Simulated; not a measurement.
# The cost of calculations on AlHOCl

AlHOCl has 4 atoms, and is taken here as neutral and with spin multiplicity 4, which need not be its ground state. A run at the RPA@PBE/cc-pVDZ level (55 basis functions) needed 12 s, on 1 thread of an AMD EPYC 7R13 (Zen 3).

Neighbour distances: Al–O 1.59 Å, Al–H 1.56 Å. No bond of normal length joins AlHO and Cl, which come within 2.34 Å. Single points, computed with an electronic-structure code. Settings: cc-pVDZ (55 functions); unrestricted. Hardware for each run: 1 thread of an AMD EPYC 7R13 (Zen 3).

| Method | Energy (hartree) | Correlation energy (hartree) | Dipole (D) | Wall time | Notes |
| --- | --- | --- | --- | --- | --- |
| BLYP | −778.24021 | – | – | 11 s |  |
| PBE | −777.83623 | – | – | 9.5 s |  |
| r²SCAN | −778.13969 | – | 0.96 | 23 s | also forces |
| HF | −776.69223 | – | – | 7.5 s |  |
| B3LYP | −778.27043 | – | – | 4.9 s |  |
| PBE0 | −777.88067 | – | 1.73 | 3.9 s | also forces |
| ωB97M-V | −778.16338 | – | 2.10 | 12 s | also forces |
| B2PLYP | −777.89682 | – | – | 6.5 s | 11 frozen orbitals |
| RPA@PBE | −777.23798 | −0.65883 | – | 12 s | 11 frozen orbitals |

No ratio to PBE is drawn for the higher levels, because of different settings or searches for a lower state.

The RPA@PBE run was launched with `dft run in.yaml --threads 1 --pin off --events-out ev --progress --plain --max-ram 4096MiB --backend cpu`.

Each time is the wall time of a single run on a host shared with other jobs, which makes it rough. The times of the program are those of a development build of December 2026. Unless noted, its times include a search for a lower state from other starts. The results hold for the settings shown, and need not be converged.
